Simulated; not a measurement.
# Timings for CH4BN2: PBE, CCSD(T) and more

CH4BN2 has 8 atoms, and is taken here as neutral and with spin multiplicity 2. A run at the CCSD(T)/def2-SVP level (76 basis functions) took 19 s, on 1 thread of an Arm Neoverse V1. Every run below took under a minute.

Neighbour distances include: C–N 1.47 Å, B–N 1.41 to 1.50 Å, N–H 1.02 Å, C–H 1.11 Å. Single points, run with an electronic-structure code. Settings: def2-SVP (76 functions); unrestricted. Each run used 1 thread of an Arm Neoverse V1.

| Method | Energy (hartree) | Correlation energy (hartree) | Wall time | Notes |
| --- | --- | --- | --- | --- |
| PBE | −174.45812 | – | 4.2 s |  |
| r²SCAN | −174.57766 | – | 8.1 s |  |
| HF | −173.61483 | – | 2.0 s |  |
| B3LYP | −174.68582 | – | 4.2 s |  |
| ωB97M-V | −174.60668 | – | 20 s |  |
| MP2 | −174.12585 | −0.51102 | 1.9 s | 4 frozen orbitals |
| CCSD(T) | −174.18559 | −0.57076 | 19 s | 4 frozen orbitals |

No ratio to PBE is drawn for the higher levels, because of different settings or searches for a lower state. MP2 gives 90 % of the correlation energy of CCSD(T).

The CCSD(T) run was launched with `dft run run.yaml --threads 1 --pin off --max-ram 3480MiB --events-out events.jsonl --progress --plain --runs-dir runs`.

Times are wall-clock times, each measured once on a host shared with other jobs, which makes it rough. The times of the program are those of a development build of December 2026. Unless noted, its times include a search for a lower state from other starts. The results hold for the settings shown, and need not be converged.
